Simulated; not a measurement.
# AlSiNH3SF: results and run times by method

AlSiNH3SF (SMILES N[Si]1(F)[AlH][S]1) has 8 atoms, and is taken here as neutral and with spin multiplicity 1. A run at the CCSD(T)/def2-TZVPP level (230 basis functions) took 41 s, on 2 threads of an AMD EPYC 9R45 (Zen 5). Every run below took under a minute.

Neighbour distances include: Si–S 2.17 Å, Al–S 2.20 Å, Al–Si 2.31 Å, Si–F 1.60 Å. Single points, computed with an electronic-structure code. Hardware for each run: 2 threads of an AMD EPYC 9R45 (Zen 5).

| Method | Basis | Energy (hartree) | Correlation energy (hartree) | HOMO–LUMO gap (eV) | Dipole (D) | Wall time | Notes |
| --- | --- | --- | --- | --- | --- | --- | --- |
| LDA | def2-TZVPP (230 functions) | −1082.09785 | – | 2.69 | – | 0.80 s |  |
| revPBE-D4 | def2-TZVPP (230 functions) | −1086.53450 | – | 2.81 | – | 1.2 s |  |
| B97M-V | def2-TZVPP (230 functions) | −1086.48238 | – | 3.11 | – | 4.0 s |  |
| r²SCAN-D4 | def2-TZVPP (230 functions) | −1086.60967 | – | 3.17 | 2.26 | 2.5 s | also forces |
| CAM-B3LYP-D4 | def2-TZVPP (230 functions) | −1086.73416 | – | 6.72 | – | 2.2 s |  |
| HSE06-D4 | def2-TZVPP (230 functions) | −1086.20333 | – | 3.77 | – | 2.0 s |  |
| PBE0-D4 | def2-TZVPP (230 functions) | −1086.23015 | – | 4.52 | – | 1.9 s |  |
| B2PLYP | def2-TZVPP (230 functions) | −1086.29730 | – | – | – | 3.1 s | 17 frozen orbitals |
| MP2 | def2-QZVPP (414 functions) | −1085.17945 | −0.88824 | – | – | 10 s | 17 frozen orbitals |
| RPA@PBE | def2-TZVPP (230 functions) | −1085.51159 | −1.32211 | – | – | 3.0 s | 17 frozen orbitals |
| CCSD(T) | def2-TZVPP (230 functions) | −1085.14298 | −0.88641 | – | – | 41 s | 17 frozen orbitals |

At the same numerical settings on the same kind of machine, B2PLYP/def2-TZVPP took about 2.5 times as long as revPBE-D4/def2-TZVPP, RPA@PBE/def2-TZVPP about 2.4 times and CCSD(T)/def2-TZVPP about 33 times. No ratio to revPBE-D4/def2-TZVPP is drawn for r²SCAN-D4/def2-TZVPP or MP2/def2-QZVPP, since the runs differ in settings.

The CCSD(T)/def2-TZVPP run was launched with `dft run in.yaml --threads 2 --pin off --events-out ev --progress --plain --max-ram 4352MiB`.

Each time is the wall time of a single run on a shared host, where other jobs can slow it. The times of the program are those of a development build of December 2026. Unless noted, its times include a search for a lower state from other starts. Results belong to these settings; their convergence is not shown here.
